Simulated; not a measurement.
# What r²SCAN and CCSD(T) cost for C5H9NS2

C5H9NS2 (SMILES CC(S)=CC=C(N)S) has 17 atoms, and is taken here as neutral and with spin multiplicity 1. A run at the CCSD(T)/def2-SVP level (165 basis functions) needed 2.7 min, on 2 threads of an Arm Neoverse V1. Every run below took under five minutes.

Neighbour distances include: C–S 1.77 Å, C–N 1.38 Å, C–C 1.35 to 1.50 Å, S–H 1.35 Å. Single points, computed with an electronic-structure code. Hardware for each run: 2 threads of an Arm Neoverse V1.
- MP2 (def2-TZVPP, 396 functions; 16 frozen orbitals): 43 s; energy −1045.55903 hartree, correlation energy −1.39007 hartree
- CCSD(T) (def2-SVP, 165 functions; 16 frozen orbitals): 2.7 min; energy −1044.84993 hartree, correlation energy −1.23598 hartree

No ratio is drawn from the two times, since the runs differ in settings.

Another geometry was used too. Neighbour distances include: C–S 1.78 Å, C–N 1.38 Å, C–C 1.34 to 1.49 Å, S–H 1.33 Å. Single point, run with an electronic-structure code. Settings: def2-SVP (165 functions); no search from other starts. r²SCAN-D4 took 5.7 s on 2 threads of an Arm Neoverse V1. Result: energy −1046.41950 hartree, HOMO–LUMO gap 3.35 eV.

The CCSD(T)/def2-SVP run was launched with `dft run input.yaml --threads 2 --pin off --max-ram 5220MiB --events-out events.jsonl --progress --plain --runs-dir runs`.

Each time is the wall time of a single run on a host shared with other jobs, which makes it rough. The times of the program are those of a development build of December 2026. Unless noted, its times include a search for a lower state from other starts. Results belong to these settings; their convergence is not shown here.
